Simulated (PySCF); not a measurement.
# C6H6O3 at 2 levels of theory: results, times and hardware

C6H6O3 (SMILES COCc1cc(=O)c1=O) has 15 atoms, and is taken here as neutral and with spin multiplicity 1. An NMR calculation at the PBE0/pcSseg-1 level (183 basis functions) took 32 s in PySCF, on 1 thread of an Arm Neoverse V1. Every run below took under five minutes.

Neighbour distances: C–O 1.19 to 1.41 Å, C–C 1.36 to 1.55 Å, C–H 1.07 to 1.11 Å. NMR calculations with field gradients, run with PySCF 2.14.0 (with in-house routines). Settings: density fitting. Each run used 1 thread of an Arm Neoverse V1.
- PBE0 (pcSseg-1, 183 functions; also fields on a grid): 32 s; mean C shielding 28.8 ppm, mean H shielding 26.64 ppm, HOMO–LUMO gap 5.07 eV
- ωB97X-D (ANO-RCC-VDZP, 156 functions): 62 s; mean C shielding 35.2 ppm, mean H shielding 26.81 ppm, HOMO–LUMO gap 8.82 eV

No cost ratio is given, since the runs differ in settings.

Each time is the wall time of a single run on a shared host, where other jobs can slow it. Results belong to these settings; their convergence is not shown here.
